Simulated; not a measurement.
# IrPd3: results and run times by method

The system is a crystal of composition IrPd3. A relaxation of cell and atoms at the r²SCAN level (4 atoms, 4×4×4 k mesh) took 15 s, on 1 thread of an Arm Neoverse V2. Every run below took under a minute.

Starting cell: 4 atoms, space group Pm-3m, edges of 3.910 Å, angles of 90°, 14.94 Å³ per atom. Relaxations of cell and atoms, run with an electronic-structure code. Settings: no spin polarisation.

| Method | Basis | k mesh | Relaxed volume (Å³/atom) | Gap (eV) | Wall time | Hardware |
| --- | --- | --- | --- | --- | --- | --- |
| PBE | PAW, 420 eV | 12×12×12 | 15.01 | none | 30 s | 1 thread, Intel Xeon 6975P-C (Granite Rapids) |
| r²SCAN | PAW, 500 eV | 4×4×4 | 14.78 | none | 15 s | 1 thread, Arm Neoverse V2 |

No cost ratio is given, since the runs differ in hardware and settings.

The r²SCAN run was launched with `dft run input.yaml --threads 1 --pin off --max-ram 3072MiB --backend cpu --events-out ev --progress --plain --runs-dir out`.

Each time is the wall time of a single run on a shared host, where other jobs can slow it. The times of the program are those of a development build of December 2026. The results hold for the settings shown, and need not be converged.
